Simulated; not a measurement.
# Timings for CH2AlFO: HF and r²SCAN

CH2AlFO has 6 atoms, and is taken here with a charge of +1 and with spin multiplicity 2. A run at the r²SCAN-D4/def2-SVP level (70 basis functions) took 2.4 s, on 1 thread of an Intel Xeon at 2.7 GHz. Every run below took under ten seconds.

Neighbour distances: Al–F 1.62 Å, C–O 1.16 Å, C–H 1.10 to 1.25 Å. No bond of normal length joins CH2O and AlF, which come within 2.05 Å. Single points, run with an electronic-structure code. Settings: unrestricted. Each run used 1 thread of an Intel Xeon at 2.7 GHz.

| Method | Basis | Energy (hartree) | Wall time | Notes |
| --- | --- | --- | --- | --- |
| r²SCAN-D4 | def2-SVP (70 functions) | −456.12616 | 2.4 s | no search from other starts |
| HF | STO-3G (26 functions) | −449.22049 | 0.71 s |  |

No ratio is drawn from the two times, since the runs differ in settings.

The r²SCAN-D4/def2-SVP run was launched with `dft run input.yaml --threads 1 --pin off --max-ram 2610MiB --events-out events.jsonl --progress --plain --runs-dir runs`.

Each time is the wall time of a single run on a shared host, where other jobs can slow it. The times of the program are those of a development build of December 2026. Unless noted, its times include a search for a lower state from other starts. The results hold for the settings shown, and need not be converged.
